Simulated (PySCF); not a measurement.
# Timings for LaH2S: BLYP, PBE0 and more

LaH2S has 4 atoms, and is taken here with a charge of +3 and with spin multiplicity 1. A run at the PBE0 level (61 basis functions) needed 1.3 s in PySCF, on 2 threads of an Arm Neoverse V2, building on an earlier run.

Neighbour distances: La–S 2.94 Å, S–H 1.38 Å. Single points with forces, run with PySCF 2.14.0. Settings: La lcecp-1-SVP with ECP46, S def2-SVP, H def2-SVP (61 functions); density fitting; started from an earlier run. Each run used 2 threads of an Arm Neoverse V2.
- BLYP: 1.5 s; energy −429.53392 hartree, HOMO–LUMO gap 2.06 eV
- revPBE: 1.6 s; energy −429.53760 hartree, HOMO–LUMO gap 2.21 eV
- TPSS: 2.0 s; energy −429.60563 hartree, HOMO–LUMO gap 2.39 eV
- PBE0: 1.3 s; energy −429.42080 hartree, HOMO–LUMO gap 4.04 eV

No ratio to BLYP is drawn for TPSS or PBE0, because of a start from an earlier run.

The PBE0 run was launched with `OMP_NUM_THREADS=2 python run.py`.

Times are wall-clock times, each measured once on a host shared with other jobs, which makes it rough. The results hold for the settings shown, and need not be converged.
